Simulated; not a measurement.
# The cost of calculations on B2H3OCl

B2H3OCl (SMILES OBBCl) has 7 atoms, and is taken here as neutral and with spin multiplicity 1. A run at the CCSD(T)/def2-TZVPP level (177 basis functions) took 46 s, on 2 threads of an Arm Neoverse V1. Every run below took under a minute.

Neighbour distances include: B–Cl 1.75 Å, B–O 1.35 Å, B–B 1.69 Å, O–H 0.96 Å. Single points, computed with an electronic-structure code. Settings: def2-TZVPP (177 functions). Hardware for each run: 2 threads of an Arm Neoverse V1.

| Method | Energy (hartree) | Correlation energy (hartree) | HOMO–LUMO gap (eV) | Wall time | Notes |
| --- | --- | --- | --- | --- | --- |
| PBE-D4 | −586.69249 | – | – | 1.9 s |  |
| r²SCAN-D4 | −586.94177 | – | – | 4.3 s |  |
| B3LYP-D4 | −587.08120 | – | – | 2.9 s |  |
| PBE0-D4 | −586.74317 | – | 6.04 | 2.8 s |  |
| ωB97M-V | −586.97282 | – | – | 8.5 s |  |
| CCSD(T) | −586.29071 | −0.68523 | – | 46 s | 8 frozen orbitals |

With matching settings and hardware, r²SCAN-D4 took about 2.2 times as long as PBE-D4, ωB97M-V about 4.5 times and CCSD(T) about 24 times.

The CCSD(T) run was launched with `dft run in.yaml --threads 2 --pin off --events-out ev --progress --plain --max-ram 4352MiB`.

Times are wall-clock times, each measured once on a shared host, where other jobs can slow it. The times of the program are those of a development build of December 2026. Unless noted, its times include a search for a lower state from other starts. Results belong to these settings; their convergence is not shown here.
